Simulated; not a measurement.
# What PBE and r²SCAN cost for CrRu2Al

The system is a crystal of composition CrRu2Al. A relaxation of cell and atoms at the r²SCAN level (4 atoms, 14×14×14 k mesh) needed 3.9 min, on 1 thread of an Arm Neoverse V2. Every run below took under five minutes.

Starting cell: 4 atoms, space group Fm-3m, edges of 4.219 Å, angles of 60°, 13.28 Å³ per atom. Relaxations of cell and atoms, run with an electronic-structure code. Further output: populations. Settings: a 14×14×14 k mesh; spin-polarised.

| Method | Basis | Relaxed volume (Å³/atom) | Gap (eV) | Net moment (μB) | Wall time | Hardware |
| --- | --- | --- | --- | --- | --- | --- |
| PBE-D3(BJ) | PAW, 420 eV | 12.91 | none | 1.07 | 50 s | 1 thread, Intel Xeon 6975P-C (Granite Rapids) |
| r²SCAN | PAW, 500 eV | 13.08 | none | 1.14 | 3.9 min | 1 thread, Arm Neoverse V2 |

No cost ratio is given, since the runs differ in hardware and settings.

The r²SCAN run was launched with `dft run input.yaml --threads 1 --pin off --max-ram 2560MiB --backend cpu --events-out ev --progress --plain --runs-dir out`.

Times are wall-clock times, each measured once on a host shared with other jobs, which makes it rough. The program was a development build of December 2026, and later builds may differ in speed. With spin, its times can include a search for a lower state. Some runs may not have reached the lowest state. Results belong to these settings; their convergence is not shown here.
